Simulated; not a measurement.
# Timings for C2H7AlS: PBE, CCSD(T) and more

C2H7AlS (SMILES [CH3][AlH][S]C) has 11 atoms, and is taken here as neutral and with spin multiplicity 1. A run at the CCSD(T)/def2-SVP level (99 basis functions) took 25 s, on 1 thread of an Arm Neoverse V1.

Neighbour distances include: Al–S 2.18 Å, C–S 1.82 Å, Al–C 1.95 Å, Al–H 1.58 Å. Single points, run with an electronic-structure code. Settings: def2-SVP (99 functions). Hardware for each run: 1 thread of an Arm Neoverse V1.

| Method | Energy (hartree) | Correlation energy (hartree) | HOMO–LUMO gap (eV) | Wall time | Notes |
| --- | --- | --- | --- | --- | --- |
| BLYP | −720.75255 | – | 4.26 | 8.7 s |  |
| PBE | −720.38640 | – | 4.31 | 8.1 s |  |
| r²SCAN | −720.71472 | – | 4.87 | 16 s |  |
| HF | −719.03919 | – | 11.68 | 3.6 s |  |
| B3LYP | −720.86286 | – | 5.77 | 11 s |  |
| PBE0 | −720.46676 | – | 6.21 | 9.9 s |  |
| MP2 | −719.52555 | −0.48635 | – | 4.2 s | 12 frozen orbitals |
| CCSD(T) | −719.59799 | −0.55879 | – | 25 s | 12 frozen orbitals |

With matching settings and hardware, r²SCAN took about 1.9 times as long as PBE, PBE0 about 1.2 times and MP2 about 0.52 times. A ratio under one can come from fewer iterations or a quieter host. No ratio to PBE is drawn for B3LYP or CCSD(T), since the runs differ in settings. MP2 gives 87 % of the correlation energy of CCSD(T).

The CCSD(T) run was launched with `dft run run.yaml --threads 1 --pin off --max-ram 2610MiB --events-out events.jsonl --progress --plain --runs-dir runs`.

Times are wall-clock times, each measured once on a shared host, where other jobs can slow it. The times of the program are those of a development build of December 2026. Unless noted, its times include a search for a lower state from other starts. Results belong to these settings; their convergence is not shown here.
